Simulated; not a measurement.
# Timings for C2H3ClCuN: PBE, PBE0 and more

C2H3ClCuN has 8 atoms, and is taken here with a charge of +1 and with spin multiplicity 2. A run at the PBE0-D4/def2-TZVP level (193 basis functions) took 33 s, on 4 threads of an Arm Neoverse V1, building on an earlier run.

Neighbour distances: Cu–Cl 2.09 Å, Cu–C 1.79 Å, C–N 1.17 to 1.41 Å, C–H 1.10 Å. Single points, computed with an electronic-structure code. Settings: def2-TZVP (193 functions); unrestricted; no search from other starts; started from an earlier run. Hardware for each run: 4 threads of an Arm Neoverse V1.
- PBE-D4: 26 s; energy −2232.69908 hartree
- r²SCAN-D4: 2.0 min; energy −2233.16839 hartree
- PBE0-D4: 33 s; energy −2232.72432 hartree

No ratio to PBE-D4 is drawn for r²SCAN-D4 or PBE0-D4, because of a start from an earlier run.

The PBE0-D4 run was launched with `dft run in.yaml --threads 4 --pin off --events-out ev --progress --plain --max-ram 3916MiB`.

Each time is the wall time of a single run on a shared host, where other jobs can slow it. The program was a development build of December 2026, and later builds may differ in speed. The results hold for the settings shown, and need not be converged.
